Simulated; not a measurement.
# The cost of calculations on V2N2

V2N2 has 4 atoms, and is taken here with a charge of −1 and with spin multiplicity 2. A run at the PBE0-D4/def2-TZVPD level (170 basis functions) finished in 20 s, on 4 threads of an Arm Neoverse V1, building on an earlier run.

Neighbour distances: V–V 1.92 Å, V–N 1.88 Å, N–N 1.44 Å. Single points, run with an electronic-structure code. Settings: def2-TZVPD (170 functions); unrestricted; no search from other starts; started from an earlier run. Each one ran with 4 threads of an Arm Neoverse V1.

| Method | Energy (hartree) | Wall time |
| --- | --- | --- |
| PBE-D4 | −1996.96253 | 13 s |
| r²SCAN-D4 | −1997.37480 | 31 s |
| PBE0-D4 | −1996.89320 | 20 s |

No ratio to PBE-D4 is drawn for r²SCAN-D4 or PBE0-D4, because of a start from an earlier run. The highest filled level lies above zero in at least one run, where the extra charge is then held only by the finite basis.

The PBE0-D4 run was launched with `dft run in.yaml --threads 4 --pin off --events-out ev --progress --plain --max-ram 3916MiB`.

Times are wall-clock times, each measured once on a shared host, where other jobs can slow it. The program was a development build of December 2026, and later builds may differ in speed. Results belong to these settings; their convergence is not shown here.
